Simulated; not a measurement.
B4F2: results and run times by method

B4F2 has 6 atoms, and is taken here with a charge of +1 and with spin multiplicity 2. A run at the PBE0-D4/def2-TZVP level (186 basis functions) finished in 6.5 s, on 4 threads of an Arm Neoverse V2, building on an earlier run. Every run below took under a minute.

Neighbour distances: B–F 1.31 Å, B–B 1.53 to 1.76 Å. Single points, computed with an electronic-structure code. Settings: def2-TZVP (186 functions); unrestricted; no search from other starts; started from an earlier run. Hardware for each run: 4 threads of an Arm Neoverse V2.

Method     Energy (hartree)  Wall time
PBE-D4     −298.48725        2.2 s
r²SCAN-D4  −298.67750        11 s
PBE0-D4    −298.48596        6.5 s

No ratio to PBE-D4 is drawn for r²SCAN-D4 or PBE0-D4, because of a start from an earlier run.

The PBE0-D4 run was launched with:
    dft run in.yaml --threads 4 --pin off --events-out ev --progress --plain --max-ram 3916MiB

Each time is the wall time of a single run on a host shared with other jobs, which makes it rough. The times of the program are those of a development build of December 2026. The results hold for the settings shown, and need not be converged.
